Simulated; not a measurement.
# The cost of calculations on SnO

The system is a crystal of composition SnO. A run at the r²SCAN level (8 atoms, 8×8×3 k mesh) needed 2.2 min, on 1 thread of an Intel Xeon at 2.5 GHz (Skylake/Cascade Lake).

Cell: 8 atoms, space group Cmme, edges of 3.799, 3.799 and 11.120 Å, angles of 90°, 90° and 97.7°, 19.88 Å³ per atom. Single points with forces, stress, populations and field gradients, run with an electronic-structure code. Settings: an 8×8×3 k mesh; no spin polarisation. Hardware for each run: 1 thread of an Intel Xeon at 2.5 GHz (Skylake/Cascade Lake).
- LDA (plane waves to 420 eV with PAW): 73 s; gap 0.69 eV, pressure −3.9 GPa, largest force 0.661 eV/Å
- PBEsol (plane waves to 420 eV with PAW): 70 s; gap 0.63 eV, pressure −1.4 GPa, largest force 0.333 eV/Å
- r²SCAN (plane waves to 500 eV with PAW): 2.2 min; gap 0.92 eV, pressure −1.5 GPa, largest force 0.541 eV/Å

No ratio to LDA is drawn for r²SCAN, since the runs differ in settings.

The r²SCAN run was launched with `dft run input.yaml --threads 1 --pin off --max-ram 3072MiB --backend cpu --events-out ev --progress --plain --runs-dir out`.

Times are wall-clock times, each measured once on a host shared with other jobs, which makes it rough. The program was a development build of December 2026, and later builds may differ in speed. Gaps are read on the k mesh, which can miss the band edges. The results hold for the settings shown, and need not be converged.
